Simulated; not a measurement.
CuSiPH6: results and run times by method

CuSiPH6 has 9 atoms, and is taken here with a charge of +1 and with spin multiplicity 2. A run at the PBE0-D4/def2-TZVP level (155 basis functions) took 4.1 s, on 4 threads of an Arm Neoverse V2, building on an earlier run. Every run below took under ten seconds.

Neighbour distances: Cu–P 2.29 Å, Cu–Si 2.30 Å, P–H 1.42 Å, Si–H 1.51 Å. Single points, run with an electronic-structure code. Settings: def2-TZVP (155 functions); unrestricted; no search from other starts; started from an earlier run. Each one ran with 4 threads of an Arm Neoverse V2.

Method     Energy (hartree)  Wall time
PBE-D4     −2274.14913       2.5 s
r²SCAN-D4  −2274.63829       7.0 s
PBE0-D4    −2274.20607       4.1 s

No ratio to PBE-D4 is drawn for r²SCAN-D4 or PBE0-D4, because of a start from an earlier run.

The PBE0-D4 run was launched with:
    dft run in.yaml --threads 4 --pin off --events-out ev --progress --plain --max-ram 3916MiB

Times are wall-clock times, each measured once on a shared host, where other jobs can slow it. The program was a development build of December 2026, and later builds may differ in speed. The results hold for the settings shown, and need not be converged.
